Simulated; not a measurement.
# Timings for GaSiNH2O: HF and r²SCAN

GaSiNH2O (SMILES [H][O+]=[SiH][N+]#[Ga-2]) has 6 atoms, and is taken here as neutral and with spin multiplicity 1. A run at the r²SCAN-D4/def2-SVP level (88 basis functions) needed 1.4 s, on 2 threads of an Arm Neoverse V2.

Neighbour distances include: Ga–N 1.90 Å, Si–O 1.63 Å, Si–N 1.61 Å, Si–H 1.46 Å. Single points, run with an electronic-structure code. Each one ran with 2 threads of an Arm Neoverse V2.

| Method | Basis | Energy (hartree) | HOMO–LUMO gap (eV) | Wall time | Notes |
| --- | --- | --- | --- | --- | --- |
| r²SCAN-D4 | def2-SVP (88 functions) | −2345.02136 | 3.86 | 1.4 s | no search from other starts |
| HF | STO-3G (39 functions) | −2315.12725 | – | 0.97 s |  |

No ratio is drawn from the two times, since the runs differ in settings.

The r²SCAN-D4/def2-SVP run was launched with `dft run input.yaml --threads 2 --pin off --max-ram 4350MiB --events-out events.jsonl --progress --plain --runs-dir runs`.

Each time is the wall time of a single run on a shared host, where other jobs can slow it. The program was a development build of December 2026, and later builds may differ in speed. Unless noted, its times include a search for a lower state from other starts. Results belong to these settings; their convergence is not shown here.
